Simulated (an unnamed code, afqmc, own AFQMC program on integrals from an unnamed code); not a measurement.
# What PBE cost for GaAlCl

GaAlCl has 3 atoms, and is taken here as neutral and with spin multiplicity 6, which need not be its ground state. A run at the AFQMC/CISD/cc-pVDZ level (63 basis functions) finished in afqmc, on 1 thread of an Arm Neoverse V2, building on an earlier run.

Neighbour distances: Ga–Al 2.32 Å, Al–Cl 2.09 Å. Single points, computed with the unnamed code. Settings: unrestricted.

| Method | Basis | Energy (hartree) | Correlation energy (hartree) | Wall time | Hardware | Notes |
| --- | --- | --- | --- | --- | --- | --- |
| LDA | cc-pVDZ (63 functions) | −2621.61425 | – | 11 s | 1 thread, Arm Neoverse V2 |  |
| PBE | cc-pVDZ (63 functions) | −2626.57828 | – | 24 s | 1 thread, Arm Neoverse V2 |  |
| B97M-V | cc-pVDZ (63 functions) | −2626.62921 | – | 96 s | 1 thread, Arm Neoverse V2 |  |
| r²SCAN | cc-pVDZ (63 functions) | −2627.12758 | – | 66 s | 1 thread, Arm Neoverse V2 |  |
| HF | cc-pVDZ (63 functions) | −2624.44004 | – | 10 s | 1 thread, Arm Neoverse V2 |  |
| B3LYP | cc-pVDZ (63 functions) | −2627.25529 | – | 30 s | 1 thread, Arm Neoverse V2 |  |
| PBE0 | cc-pVDZ (63 functions) | −2626.67116 | – | 25 s | 1 thread, Arm Neoverse V2 |  |
| ωB97M-V | cc-pVDZ (63 functions) | −2627.01742 | – | 20 s | 1 thread, Arm Neoverse V2 |  |
| B2PLYP | cc-pVDZ (63 functions) | −2626.49205 | – | 14 s | 1 thread, Arm Neoverse V2 | 24 frozen orbitals |
| RPA@PBE | cc-pVDZ (63 functions) | −2624.77658 | −0.41829 | 26 s | 1 thread, Arm Neoverse V2 | 24 frozen orbitals |
| RPA@PBE | cc-pVTZ (111 functions) | −2624.99565 | −0.54193 | 24 s | 1 × NVIDIA H100 + 2 threads, AMD EPYC 7R13 (Zen 3) | 24 frozen orbitals |

No ratio to PBE/cc-pVDZ is drawn for the higher levels, because of different hardware or settings or searches for a lower state.

The geometry is the same as above. Single point, run with afqmc (an in-house AFQMC program). Settings: cc-pVDZ (63 functions); unrestricted; 13 correlated electrons; integrals made beforehand. AFQMC/CISD (phaseless, with the CISD trial state; statistical error 0.45 millihartree) result: energy −2624.65417 hartree.

The AFQMC/CISD/cc-pVDZ run was launched with `afqmc ham --method phaseless --trial cisd --walkers 60 --populations 1 --least-time 40 --time-step 0.005 --steps-per-block 50 --equilibration-blocks 28 --max-blocks 300 --target-error 0.00043 --factor-cut 1e-05 --start spin_pure --seed 7093 --release-times 0.24,0.51,0.99,1.62,2.4 --release-step 0.03 --release-every 4 --taylor-order 6`.

Each time is the wall time of a single run on a shared host, where other jobs can slow it. Other jobs may have used the GPU too. The unnamed code was a development build of December 2026, and later builds may differ in speed. Unless noted, its times include a search for a lower state from other starts. The results hold for the settings shown, and need not be converged.
